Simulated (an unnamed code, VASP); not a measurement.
# The cost of calculations on GaAlAs2

The system is a crystal of composition GaAlAs2. A run at the HSE06 level (8 atoms, 4×4×2 k mesh) needed 8.4 min in the unnamed code, on 4 threads of an Intel Xeon at 2.5 GHz (Skylake/Cascade Lake).

Cell: 8 atoms, space group Cm, edges of 6.948, 6.948 and 6.944 Å, angles of 99.6°, 99.6° and 33.6°, 22.83 Å³ per atom. Single points with forces, stress and bands on a path, computed with the unnamed code. Settings: no spin polarisation. Each one ran with 4 threads of an Intel Xeon at 2.5 GHz (Skylake/Cascade Lake).
- PBE (plane waves to 420 eV with PAW; 6×6×4 mesh): 36 s; gap 1.18 eV, pressure 2.3 GPa, largest force 0.058 eV/Å
- r²SCAN (plane waves to 500 eV with PAW; 6×6×4 mesh): 56 s; gap 1.68 eV, pressure 0.0 GPa, largest force 0.003 eV/Å
- HSE06 (plane waves to 420 eV with PAW; 4×4×2 mesh): 8.4 min; gap 2.06 eV, pressure 0.4 GPa, largest force 0.047 eV/Å
- PBE0 (plane waves to 420 eV with PAW; 4×4×2 mesh): 8.1 min; gap 2.68 eV, pressure 0.2 GPa, largest force 0.037 eV/Å

No ratio to PBE is drawn for r²SCAN, HSE06 or PBE0, since the runs differ in settings.

Starting cell: 8 atoms, space group Cm, edges of 7.026, 7.026 and 7.021 Å, angles of 99.7°, 99.7° and 33.6°, 23.60 Å³ per atom. Relaxation of cell and atoms, run with VASP 6.6.1. Settings: plane waves to 550 eV with PAW (Al, As, Ga_d); a 6×6×4 k mesh; no spin polarisation. r²SCAN result: relaxed volume 22.83 Å³/atom, gap 1.67 eV.

The HSE06 run was launched with `dft run input.yaml --threads 4 --pin off --max-ram 6451MiB --backend cpu --events-out ev --progress --plain --runs-dir out`.

Times are wall-clock times, each measured once on a host shared with other jobs, which makes it rough. The unnamed code was a development build of December 2026, and later builds may differ in speed. Gaps are read on the k mesh, which can miss the band edges. The results hold for the settings shown, and need not be converged.
